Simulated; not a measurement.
# FeP: results and run times by method

The system is a crystal of composition FeP. A run at the r²SCAN level (2 atoms, 22×22×22 k mesh) finished in 38 s, on 1 thread of an Intel Xeon 6975P-C (Granite Rapids). Every run below took under five minutes.

Starting cell: 2 atoms, space group I4mm, edges of 3.804 Å, angles of 136.7°, 136.7° and 62.9°, 12.80 Å³ per atom. Relaxation of cell and atoms, computed with an electronic-structure code. Settings: plane waves to 420 eV with PAW; a 22×22×22 k mesh; no spin polarisation. PBE took 80 s on 1 thread of an Intel Xeon 6975P-C (Granite Rapids). Result: relaxed volume 12.76 Å³/atom, no gap.

Another cell: 2 atoms, space group I4mm, edges of 3.809 Å, angles of 136.8°, 136.8° and 62.7°, 12.76 Å³ per atom. Single point with forces and stress, computed with an electronic-structure code. Settings: plane waves to 500 eV with PAW; a 22×22×22 k mesh; no spin polarisation. r²SCAN took 38 s on 1 thread of an Intel Xeon 6975P-C (Granite Rapids). Result: no gap, pressure −4.0 GPa, largest force 0.202 eV/Å.

The r²SCAN run was launched with `dft run input.yaml --threads 1 --pin off --max-ram 2560MiB --backend cpu --events-out ev --progress --plain --runs-dir out`.

Times are wall-clock times, each measured once on a host shared with other jobs, which makes it rough. The times of the program are those of a development build of December 2026. The results hold for the settings shown, and need not be converged.
